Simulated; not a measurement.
# AlBNH6OF: results and run times by method

AlBNH6OF has 11 atoms, and is taken here as neutral and with spin multiplicity 1. A geometry optimisation at the PBE0/def2-SVP level (104 basis functions) needed 25 s, on 2 threads of an AMD EPYC 9R45 (Zen 5).

Neighbour distances at the start include: Al–O 1.72 Å, B–F 1.33 Å, B–O 1.38 Å, Al–H 1.58 Å. No bond of normal length joins AlBH3OF and NH3, which come within 2.22 Å. Geometry optimisation, run with an electronic-structure code. Settings: def2-SVP (104 functions). PBE0 took 25 s on 2 threads of an AMD EPYC 9R45 (Zen 5). Result: energy −500.20141 hartree, dipole 5.34 D.

Neighbour distances at the start include: Al–O 1.73 Å, B–F 1.34 Å, B–O 1.39 Å, Al–H 1.59 to 1.60 Å. No bond of normal length joins AlBH3OF and NH3, which come within 2.22 Å. Geometry optimisation, computed with an electronic-structure code. Settings: def2-SVP (104 functions). PBE took 46 s on 2 threads of an Arm Neoverse V2. Result: energy −500.15950 hartree, dipole 5.32 D.

The PBE0 run was launched with `dft run input.yaml --threads 2 --pin off --max-ram 3072MiB --backend cpu --events-out ev --progress --plain --runs-dir out`.

Each time is the wall time of a single run on a shared host, where other jobs can slow it. The program was a development build of December 2026, and later builds may differ in speed. Unless noted, its times include a search for a lower state from other starts. The results hold for the settings shown, and need not be converged.
